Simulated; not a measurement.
# What HF and r²SCAN cost for CH4S2Se

CH4S2Se (SMILES CS.S=[Se]) has 8 atoms, and is taken here as neutral and with spin multiplicity 1. A run at the r²SCAN-D4/def2-SVP level (102 basis functions) needed 2.0 s, on 2 threads of an Intel Xeon at 2.7 GHz. Every run below took under ten seconds.

Neighbour distances: Se–S 2.06 Å, C–S 1.81 Å, S–H 1.34 Å, C–H 1.08 to 1.10 Å. No bond of normal length joins CH4S and SeS, which come within 2.41 Å. Single points, run with an electronic-structure code. Each run used 2 threads of an Intel Xeon at 2.7 GHz.
- r²SCAN-D4 (def2-SVP, 102 functions; no search from other starts): 2.0 s; energy −3237.76476 hartree
- HF (STO-3G, 45 functions): 0.37 s; energy −3199.55528 hartree

No ratio is drawn from the two times, since the runs differ in settings.

The r²SCAN-D4/def2-SVP run was launched with `dft run input.yaml --threads 2 --pin off --max-ram 4350MiB --events-out events.jsonl --progress --plain --runs-dir runs`.

Each time is the wall time of a single run on a shared host, where other jobs can slow it. The times of the program are those of a development build of December 2026. Unless noted, its times include a search for a lower state from other starts. The results hold for the settings shown, and need not be converged.
